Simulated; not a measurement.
# The cost of calculations on CH6AlNOS

CH6AlNOS (SMILES NC(S)[O][AlH2]) has 11 atoms, and is taken here as neutral and with spin multiplicity 1. A geometry optimisation at the PBE0/STO-3G level (39 basis functions) needed 97 s, on 1 thread of an Arm Neoverse V2. Every run below took under five minutes.

Neighbour distances at the start include: C–S 1.82 Å, Al–O 1.83 Å, C–O 1.40 Å, C–N 1.44 Å. Geometry optimisations, computed with an electronic-structure code.

| Method | Basis | Energy (hartree) | Dipole (D) | Wall time | Hardware | Notes |
| --- | --- | --- | --- | --- | --- | --- |
| PBE-D4 | def2-SVP (108 functions) | −811.52552 | 4.85 | 29 s | 4 threads, Arm Neoverse V1 |  |
| PBE0 | STO-3G (39 functions) | −802.37617 | 4.41 | 97 s | 1 thread, Arm Neoverse V2 | unrestricted |

No cost ratio is given, since the runs differ in hardware and settings.

The PBE0/STO-3G run was launched with `dft run input.yaml --threads 1 --pin off --max-ram 2048MiB --backend cpu --events-out ev --progress --plain --runs-dir out`.

Times are wall-clock times, each measured once on a shared host, where other jobs can slow it. The program was a development build of December 2026, and later builds may differ in speed. Unless noted, its times include a search for a lower state from other starts. The results hold for the settings shown, and need not be converged.
